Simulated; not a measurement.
# Timings for CH3AlSe: PBE, CCSD(T) and more

CH3AlSe has 6 atoms, and is taken here as neutral and with spin multiplicity 1. A run at the CCSD(T)/def2-TZVPP level (163 basis functions) finished in 43 s, on 2 threads of an Arm Neoverse V1. Every run below took under a minute.

Neighbour distances include: Al–Se 2.62 Å, C–Se 1.78 Å, Al–C 2.03 Å, C–H 1.09 Å. No bond of normal length joins CHAlSe and H2, which come within 3.44 Å. Single points, run with an electronic-structure code. Settings: def2-TZVPP (163 functions). Hardware for each run: 2 threads of an Arm Neoverse V1.
- PBE-D4: 2.4 s; energy −2683.28569 hartree
- r²SCAN-D4: 4.9 s; energy −2683.76288 hartree
- B3LYP-D4: 3.1 s; energy −2683.90204 hartree
- PBE0-D4: 3.0 s; energy −2683.38241 hartree, HOMO–LUMO gap 2.89 eV
- ωB97M-V: 10 s; energy −2683.65742 hartree
- CCSD(T) (15 frozen orbitals): 43 s; energy −2681.87538 hartree, correlation energy −0.56570 hartree

With matching settings and hardware, r²SCAN-D4 took about 2.1 times as long as PBE-D4, ωB97M-V about 4.3 times and CCSD(T) about 18 times.

The CCSD(T) run was launched with `dft run in.yaml --threads 2 --pin off --events-out ev --progress --plain --max-ram 4352MiB`.

Times are wall-clock times, each measured once on a shared host, where other jobs can slow it. The program was a development build of December 2026, and later builds may differ in speed. Unless noted, its times include a search for a lower state from other starts. The results hold for the settings shown, and need not be converged.
